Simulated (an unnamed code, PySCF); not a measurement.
How long does CCSD(T) take for NO?

NO has 2 atoms, and is taken here with a charge of −1 and with spin multiplicity 3, which need not be its ground state. A run at the CCSD(T)/def2-QZVPPD level (127 basis functions) finished in 11 s in the unnamed code, on 2 threads of an Arm Neoverse V1.

Neighbour distances: N–O 1.26 Å. Single points, run with the unnamed code. Settings: unrestricted. Each one ran with 2 threads of an Arm Neoverse V1.

Method     Basis                        Energy (hartree)  Correlation energy (hartree)  Wall time  Notes
LDA        def2-TZVPPD                  −128.97669        –                             0.60 s
PBE-D4     def2-TZVPPD                  −129.81912        –                             1.2 s
r²SCAN-D4  def2-TZVPPD                  −129.88792        –                             1.3 s
B3LYP-D4   def2-TZVPPD                  −129.95532        –                             0.65 s
PBE0-D4    def2-SVPD (43 functions)     −129.66049        –                             0.35 s
ωB97M-V    def2-TZVPPD                  −129.91523        –                             2.1 s
B2PLYP     def2-TZVPPD                  −129.86499        –                             0.81 s     2 frozen orbitals
CCSD(T)    def2-TZVPPD                  −129.71697        −0.42832                      1.9 s      2 frozen orbitals
CCSD(T)    def2-QZVPPD (127 functions)  −129.75210        −0.45769                      11 s       2 frozen orbitals

No ratio to PBE-D4/def2-TZVPPD is drawn for the higher levels, because of different settings or searches for a lower state.

Another geometry was used too. Neighbour distances: N–O 1.25 Å. Single points, run with PySCF 2.14.0 (with in-house routines). Settings: unrestricted. Each run used 1 thread of an Intel Xeon Platinum 8259CL (Cascade Lake).

Method        Basis                        Energy (hartree)  Correlation energy (hartree)  Notes
HF            aug-cc-pVTZ (92 functions)   −129.28587        –                             density fitting
ωB97X-D3(BJ)  ma-def2-TZVP (70 functions)  −129.97692        –                             density fitting
MP2           aug-cc-pVTZ (92 functions)   −129.69808        −0.41211                      2 frozen orbitals
CCSD(T)       aug-cc-pVTZ (92 functions)   −129.72537        −0.43940                      2 frozen orbitals

No ratio to HF/aug-cc-pVTZ is drawn for ωB97X-D3(BJ)/ma-def2-TZVP, MP2/aug-cc-pVTZ or CCSD(T)/aug-cc-pVTZ, since the runs differ in settings. MP2/aug-cc-pVTZ gives 94 % of the correlation energy of CCSD(T)/aug-cc-pVTZ.

The CCSD(T)/def2-QZVPPD run was launched with:
    dft run input.yaml --threads 2 --pin off --max-ram 5120MiB --backend cpu --events-out ev --progress --plain --runs-dir out

Times are wall-clock times, each measured once on a host shared with other jobs, which makes it rough. The times of the unnamed code are those of a development build of December 2026. Unless noted, its times include a search for a lower state from other starts. Results belong to these settings; their convergence is not shown here.
